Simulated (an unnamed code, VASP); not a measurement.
# In5Ga3As8 at 3 levels of theory: results, times and hardware

The system is an interface cell of composition In5Ga3As8. A run at the HSE06 level (16 atoms, 4×4×1 k mesh) took 20 s in the unnamed code, on one NVIDIA H100 GPU and 4 threads of an AMD EPYC 7R13 (Zen 3).

Cell: 16 atoms, edges of 4.002, 4.002 and 24.844 Å, angles of 90°. Single points with forces, populations and analysis of states, computed with the unnamed code. Settings: a 4×4×1 k mesh; no spin polarisation. Hardware for each run: one NVIDIA H100 GPU and 4 threads of an AMD EPYC 7R13 (Zen 3).
- r²SCAN (plane waves to 500 eV with PAW): 3.4 s; gap 0.33 eV, largest force 0.053 eV/Å
- HSE06 (plane waves to 420 eV with PAW): 20 s; gap 0.69 eV, largest force 0.024 eV/Å

No ratio is drawn from the two times, since the runs differ in settings.

The cell is the same as above. Single points with forces, stress and fields on a grid, computed with VASP 6.6.1. Settings: no spin polarisation. Each run used 1 MPI rank on an Intel Xeon (Emerald Rapids).
- PBEsol (plane waves to 400 eV with PAW (As, Ga_d, In_d); 6×6×1 mesh): no gap, largest force 0.004 eV/Å
- r²SCAN (plane waves to 440 eV with PAW (As, Ga_d, In_d); 4×4×1 mesh): gap 0.33 eV, largest force 0.046 eV/Å

r²SCAN includes a first step with PBE.

The HSE06 run was launched with `dft run in.yaml --threads 4 --pin off --max-ram 42750MiB --runs-dir r --events-out ev --progress --plain --backend cuda --devices 0, --max-vram 37GiB`.

Times are wall-clock times, each measured once on a host shared with other jobs, which makes it rough. Other jobs may have used the GPU too. The times of the unnamed code are those of a development build of December 2026. Gaps lie between the cell's highest filled and lowest empty level on the k mesh. Results belong to these settings; their convergence is not shown here.
